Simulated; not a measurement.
# C4H4BBrF2 at 3 levels of theory: results, times and hardware

C4H4BBrF2 (SMILES FB(F)C=C1CC1Br) has 12 atoms, and is taken here as neutral and with spin multiplicity 1. A run at the CCSD(T)/def2-SVP level (150 basis functions) finished in 58 s, on 4 threads of an Arm Neoverse V2. Every run below took under a minute.

Neighbour distances include: C–Br 1.94 Å, B–F 1.33 to 1.34 Å, C–C 1.34 to 1.53 Å, B–C 1.55 Å. Single points, computed with an electronic-structure code. Each one ran with 4 threads of an Arm Neoverse V2.

| Method | Basis | Energy (hartree) | Correlation energy (hartree) | Wall time | Notes |
| --- | --- | --- | --- | --- | --- |
| MP2 | def2-TZVPP (321 functions) | −2951.49997 | −1.49840 | 12 s | 16 frozen orbitals |
| CCSD(T) | def2-SVP (150 functions) | −2950.51649 | −1.27661 | 58 s | 16 frozen orbitals |

No ratio is drawn from the two times, since the runs differ in settings.

Another geometry was used too. Neighbour distances include: C–Br 1.93 Å, B–F 1.32 Å, C–C 1.32 to 1.51 Å, B–C 1.55 Å. Single point, computed with an electronic-structure code. Settings: def2-SVP (150 functions); no search from other starts. r²SCAN-D4 took 2.3 s on 4 threads of an Arm Neoverse V2. Result: energy −2952.79583 hartree.

The CCSD(T)/def2-SVP run was launched with `dft run input.yaml --threads 4 --pin off --max-ram 7830MiB --events-out events.jsonl --progress --plain --runs-dir runs`.

Each time is the wall time of a single run on a host shared with other jobs, which makes it rough. The program was a development build of December 2026, and later builds may differ in speed. Unless noted, its times include a search for a lower state from other starts. The results hold for the settings shown, and need not be converged.
